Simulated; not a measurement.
# What PBE and r²SCAN cost for Na3BSbPO7

The system is a periodic cell of composition Na3BSbPO7. A run at the r²SCAN level (26 atoms, 4×3×3 k mesh) finished in 95 s, on 1 thread of an AMD EPYC 7R13 (Zen 3). Every run below took under five minutes.

Cell: 26 atoms, space group P2_1/m, edges of 5.472, 6.951 and 9.319 Å, angles of 90°, 92.9° and 90°, 13.61 Å³ per atom. Single points with forces, stress, populations, fields on a grid and field gradients, computed with an electronic-structure code. Settings: a 4×3×3 k mesh; no spin polarisation. Hardware for each run: 1 thread of an AMD EPYC 7R13 (Zen 3).

| Method | Basis | Gap (eV) | Pressure (GPa) | Largest force (eV/Å) | Wall time |
| --- | --- | --- | --- | --- | --- |
| PBE | PAW, 420 eV | 3.67 | 0.1 | 0.194 | 44 s |
| r²SCAN | PAW, 500 eV | 4.03 | −4.0 | 0.842 | 95 s |

No ratio is drawn from the two times, since the runs differ in settings.

The r²SCAN run was launched with `dft run input.yaml --threads 1 --pin off --max-ram 2560MiB --backend cpu --events-out ev --progress --plain --runs-dir out`.

Each time is the wall time of a single run on a host shared with other jobs, which makes it rough. The program was a development build of December 2026, and later builds may differ in speed. Gaps are read on the k mesh, which can miss the band edges. Results belong to these settings; their convergence is not shown here.
